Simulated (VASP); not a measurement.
# WAl3B2: results and run times by method

The system is a crystal of composition WAl3B2. A run at the r²SCAN level (6 atoms, 10×10×10 k mesh) needed 18 min in VASP, with 1 MPI rank on an Intel Xeon.

Cell: 6 atoms, space group Amm2, edges of 3.093, 7.183 and 7.183 Å, angles of 26.3°, 90° and 90°, 11.78 Å³ per atom. Single points with forces and stress, run with VASP 6.6.1. Settings: a 10×10×10 k mesh; no spin polarisation.
- PBE (plane waves to 520 eV with PAW (Al, B, W_sv)): 8.8 min with 1 MPI rank on an Intel Xeon Platinum 8488C (Sapphire Rapids); no gap, pressure 0.1 GPa, largest force 0.018 eV/Å
- r²SCAN (plane waves to 550 eV with PAW (Al, B, W_sv)): 18 min with 1 MPI rank on an Intel Xeon; no gap, pressure −3.6 GPa, largest force 0.070 eV/Å

No cost ratio is given, since the runs differ in hardware and settings. The time of r²SCAN includes a first step with PBE, which took 5.1 min. A busy host probably lengthened the run of PBE.

Each step of the r²SCAN run was launched with `mpirun -np 1 vasp_std > vasp.out`.

Each time is the wall time of a single run on a host shared with other jobs, which makes it rough. Results belong to these settings; their convergence is not shown here.
